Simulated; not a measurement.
# Ca2O3 at 8 levels of theory: results, times and hardware

Ca2O3 has 5 atoms, and is taken here with a charge of −1 and with spin multiplicity 2. A run at the CCSD(T)/def2-SVPD level (123 basis functions) took 84 s, on 4 threads of an Arm Neoverse V1, building on an earlier run. Every run below took under five minutes.

Neighbour distances: Ca–Ca 4.18 Å, Ca–O 1.97 to 2.32 Å, O–O 1.53 Å. Single points, computed with an electronic-structure code. Settings: unrestricted; no search from other starts; started from an earlier run. Each run used 4 threads of an Arm Neoverse V1.

| Method | Basis | Energy (hartree) | Correlation energy (hartree) | Wall time | Notes |
| --- | --- | --- | --- | --- | --- |
| LDA | def2-TZVPD (192 functions) | −1575.74438 | – | 2.2 s |  |
| PBE-D4 | def2-TZVPD (192 functions) | −1580.34040 | – | 6.0 s | also forces |
| r²SCAN-D4 | def2-TZVPD (192 functions) | −1580.81407 | – | 14 s |  |
| CAM-B3LYP-D4 | def2-TZVPD (192 functions) | −1580.97544 | – | 11 s |  |
| PBE0-D4 | def2-TZVPD (192 functions) | −1580.38429 | – | 13 s |  |
| B2PLYP | def2-TZVPD (192 functions) | −1580.55007 | – | 11 s | 13 frozen orbitals |
| MP2 | def2-TZVPD (192 functions) | −1579.35877 | −1.18771 | 8.5 s | 13 frozen orbitals |
| CCSD(T) | def2-SVPD (123 functions) | −1578.69630 | −0.95019 | 84 s | 13 frozen orbitals |

No ratio to PBE-D4/def2-TZVPD is drawn for the higher levels, since the runs differ in settings. The highest filled level lies above zero in at least one run, where the extra charge is then held only by the finite basis.

The CCSD(T)/def2-SVPD run was launched with `dft run in.yaml --threads 4 --pin off --events-out ev --progress --plain --max-ram 4787MiB`.

Each time is the wall time of a single run on a host shared with other jobs, which makes it rough. The program was a development build of December 2026, and later builds may differ in speed. The results hold for the settings shown, and need not be converged.
